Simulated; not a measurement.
# How long does CCSD(T) take for SnGeHBrF2?

SnGeHBrF2 has 6 atoms, and is taken here as neutral and with spin multiplicity 1. A run at the CCSD(T)/def2-SVP level (123 basis functions) took 17 s, on 2 threads of an Intel Xeon 6975P-C (Granite Rapids).

Neighbour distances include: Sn–Br 2.57 Å, Sn–Ge 3.13 Å, Sn–F 2.21 Å, Ge–F 1.78 to 1.97 Å. Single points, run with an electronic-structure code. Settings: core potential. Hardware for each run: 2 threads of an Intel Xeon 6975P-C (Granite Rapids).
- PBE0 (def2-TZVPD, 256 functions; also forces): 9.0 s; energy −5065.25290 hartree, HOMO–LUMO gap 5.13 eV, dipole 1.50 D
- MP2 (def2-TZVPP, 222 functions; 24 frozen orbitals): 6.3 s; energy −5062.15612 hartree, correlation energy −1.32632 hartree
- CCSD(T) (def2-SVP, 123 functions; 24 frozen orbitals): 17 s; energy −5060.93465 hartree, correlation energy −0.95060 hartree

No ratio to PBE0/def2-TZVPD is drawn for MP2/def2-TZVPP or CCSD(T)/def2-SVP, since the runs differ in settings.

The CCSD(T)/def2-SVP run was launched with `dft run input.yaml --threads 2 --pin off --max-ram 4350MiB --events-out events.jsonl --progress --plain --runs-dir runs`.

Each time is the wall time of a single run on a shared host, where other jobs can slow it. The times of the program are those of a development build of December 2026. Unless noted, its times include a search for a lower state from other starts. The results hold for the settings shown, and need not be converged.
